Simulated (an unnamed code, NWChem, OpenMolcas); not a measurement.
# Timings for C2H4BCl: PBE, CCSD(T) and more

C2H4BCl has 8 atoms, and is taken here with a charge of −1 and with spin multiplicity 2. A run at the CCSD(T)/def2-SVPD level (119 basis functions) finished in 4.0 min in the unnamed code, on 1 thread of an Arm Neoverse V1.

Neighbour distances include: B–Cl 1.75 Å, C–C 1.34 Å, B–C 1.53 Å, C–H 1.09 Å. Single points, run with the unnamed code. Settings: unrestricted. Hardware for each run: 1 thread of an Arm Neoverse V1.

| Method | Basis | Energy (hartree) | Correlation energy (hartree) | Wall time | Notes |
| --- | --- | --- | --- | --- | --- |
| BLYP | def2-SVPD (119 functions) | −563.41429 | – | 18 s |  |
| PBE | def2-SVPD (119 functions) | −563.13934 | – | 18 s |  |
| r²SCAN | def2-SVPD (119 functions) | −563.38373 | – | 30 s |  |
| HF | def2-SVPD (119 functions) | −562.03699 | – | 9.0 s |  |
| B3LYP | 6-31G* (72 functions) | −563.67439 | – | 10 s |  |
| PBE0 | def2-SVPD (119 functions) | −563.19552 | – | 22 s |  |
| MP2 | def2-SVPD (119 functions) | −562.55472 | −0.51773 | 12 s | 8 frozen orbitals |
| CCSD(T) | def2-SVPD (119 functions) | −562.62304 | −0.58605 | 4.0 min | 8 frozen orbitals |

No ratio to PBE/def2-SVPD is drawn for the higher levels, because of different settings or searches for a lower state. The highest filled level lies above zero in at least one run, where the extra charge is then held only by the finite basis. MP2/def2-SVPD gives 88 % of the correlation energy of CCSD(T)/def2-SVPD.

The geometry is the same as above. Single points, computed with OpenMolcas 26.06. Settings: def2-SVPD (119 functions); unrestricted. Each run used 1 thread of an Intel Xeon 6975P-C (Granite Rapids).

| Method | Energy (hartree) |
| --- | --- |
| PBE | −563.13934 |
| r²SCAN | −563.38371 |
| HF | −562.03699 |
| PBE0 | −563.19552 |

The highest filled level lies above zero in at least one run, where the extra charge is then held only by the finite basis.

The geometry is the same as above. Single points, run with NWChem 7.3.0. Settings: def2-SVPD (119 functions); unrestricted. Each run used 1 thread of an Intel Xeon Platinum 8259CL (Cascade Lake).

| Method | Energy (hartree) | Correlation energy (hartree) | Notes |
| --- | --- | --- | --- |
| PBE | −563.13934 | – |  |
| HF | −562.03699 | – |  |
| B3LYP | −563.50285 | – |  |
| MP2 | −562.55472 | −0.51773 | 8 frozen orbitals |

With matching settings and hardware, B3LYP took about as long as PBE. No ratio to PBE is drawn for MP2, since the runs differ in settings. The highest filled level lies above zero in at least one run, where the extra charge is then held only by the finite basis.

The CCSD(T)/def2-SVPD run was launched with `dft run run.yaml --threads 1 --pin off --max-ram 3480MiB --events-out events.jsonl --progress --plain --runs-dir runs`.

Each time is the wall time of a single run on a host shared with other jobs, which makes it rough. The unnamed code was a development build of December 2026, and later builds may differ in speed. Unless noted, its times include a search for a lower state from other starts. Results belong to these settings; their convergence is not shown here.
